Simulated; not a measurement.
# How long does CCSD(T) take for CH6AlNO2?

CH6AlNO2 has 11 atoms, and is taken here as neutral and with spin multiplicity 1. A run at the CCSD(T)/def2-TZVPP level (250 basis functions) took 2.6 min, on 4 threads of an Arm Neoverse V1.

Neighbour distances include: Al–O 1.69 Å, Al–N 1.77 Å, C–N 1.45 Å, O–H 0.95 Å. The geometry need not be a minimum. Single points, run with an electronic-structure code. Each one ran with 4 threads of an Arm Neoverse V1.

| Method | Basis | Energy (hartree) | Correlation energy (hartree) | HOMO–LUMO gap (eV) | Wall time | Notes |
| --- | --- | --- | --- | --- | --- | --- |
| LDA | def2-TZVPP (250 functions) | −486.64644 | – | – | 1.1 s |  |
| PBE-D4 | def2-TZVPP (250 functions) | −489.19435 | – | – | 2.0 s |  |
| B97M-V | def2-TZVPP (250 functions) | −489.49503 | – | – | 9.0 s |  |
| r²SCAN-D4 | def2-TZVPP (250 functions) | −489.45867 | – | – | 3.8 s |  |
| HF | STO-3G (35 functions) | −481.42923 | – | – | 0.10 s |  |
| B3LYP-D4 | def2-TZVPP (250 functions) | −489.65270 | – | – | 2.3 s |  |
| PBE0-D4 | def2-TZVPP (250 functions) | −489.22626 | – | 6.60 | 2.6 s |  |
| ωB97M-V | def2-TZVPP (250 functions) | −489.50829 | – | – | 8.5 s |  |
| B2PLYP | def2-TZVPP (250 functions) | −489.32374 | – | – | 5.0 s | 9 frozen orbitals |
| MP2 | def2-QZVPP (478 functions) | −488.76530 | −1.02106 | – | 21 s | 9 frozen orbitals |
| RPA@PBE | def2-TZVPP (250 functions) | −489.16201 | −1.49207 | – | 6.5 s | 9 frozen orbitals |
| CCSD(T) | def2-TZVPP (250 functions) | −488.73215 | −1.00802 | – | 2.6 min | 9 frozen orbitals |

With matching settings and hardware, B2PLYP/def2-TZVPP took about 2.5 times as long as PBE-D4/def2-TZVPP, RPA@PBE/def2-TZVPP about 3.3 times and CCSD(T)/def2-TZVPP about 78 times. No ratio to PBE-D4/def2-TZVPP is drawn for MP2/def2-QZVPP, since the runs differ in settings.

The CCSD(T)/def2-TZVPP run was launched with `dft run in.yaml --threads 4 --pin off --events-out ev --progress --plain --max-ram 9574MiB`.

Times are wall-clock times, each measured once on a host shared with other jobs, which makes it rough. The times of the program are those of a development build of December 2026. Unless noted, its times include a search for a lower state from other starts. The results hold for the settings shown, and need not be converged.
